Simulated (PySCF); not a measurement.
# What B97-2 and PBE0 cost for C9H8

C9H8 (SMILES C#CC12C=CC3(C)C1C32) has 17 atoms, and is taken here as neutral and with spin multiplicity 1. A TDDFT calculation at the PBE0/def2-SVPD level (244 basis functions) finished in 84 s in PySCF, on 1 thread of an Arm Neoverse V1. Every run below took under five minutes.

Neighbour distances: C–C 1.20 to 1.53 Å, C–H 1.05 to 1.09 Å. NMR calculation, computed with PySCF 2.14.0 (with in-house routines). Settings: pcSseg-1 (193 functions); density fitting. B97-2 took 31 s on 1 thread of an Arm Neoverse V2. Result: mean C shielding 112.9 ppm, mean H shielding 28.65 ppm, HOMO–LUMO gap 6.22 eV.

Neighbour distances: C–C 1.20 to 1.53 Å, C–H 1.05 to 1.09 Å. TDDFT calculation with polarisability and fields on a grid, run with PySCF 2.14.0 (with in-house routines). Settings: def2-SVPD (244 functions); density fitting. PBE0 (6 singlets and 2 triplets) took 84 s on 1 thread of an Arm Neoverse V1. Result: lowest singlet excitation 5.45 eV, HOMO–LUMO gap 6.41 eV.

Each time is the wall time of a single run on a host shared with other jobs, which makes it rough. The results hold for the settings shown, and need not be converged.
